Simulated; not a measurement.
What PBE and r²SCAN cost for La5Sn3Br

The system is a crystal of composition La5Sn3Br. A run at the r²SCAN level (18 atoms, 4×4×5 k mesh) needed 3.9 min, on 1 thread of an Arm Neoverse V1.

Cell: 18 atoms, space group P6_3/mcm, edges of 9.637, 9.637 and 6.931 Å, angles of 90°, 90° and 120°, 30.97 Å³ per atom. Single points with forces, stress, populations and field gradients, computed with an electronic-structure code. Settings: a 4×4×5 k mesh; no spin polarisation. Each run used 1 thread of an Arm Neoverse V1.

Method  Basis        Gap (eV)  Pressure (GPa)  Largest force (eV/Å)  Wall time
PBE     PAW, 420 eV  none      1.5             0.017                 2.1 min
r²SCAN  PAW, 500 eV  none      1.7             0.057                 3.9 min

No ratio is drawn from the two times, since the runs differ in settings.

The starting cell is the same as above. Relaxation of cell and atoms, run with an electronic-structure code. Settings: plane waves to 500 eV with PAW (an earlier set); a 4×4×5 k mesh; no spin polarisation. r²SCAN took 3.9 min on 6 threads of an Intel Xeon Platinum 8488C (Sapphire Rapids). Result: relaxed volume 31.94 Å³/atom, no gap.

The r²SCAN (single point) run was launched with:
    dft run input.yaml --threads 1 --pin off --max-ram 3072MiB --backend cpu --events-out ev --progress --plain --runs-dir out

Times are wall-clock times, each measured once on a host shared with other jobs, which makes it rough. The times of the program are those of a development build of December 2026. The results hold for the settings shown, and need not be converged.
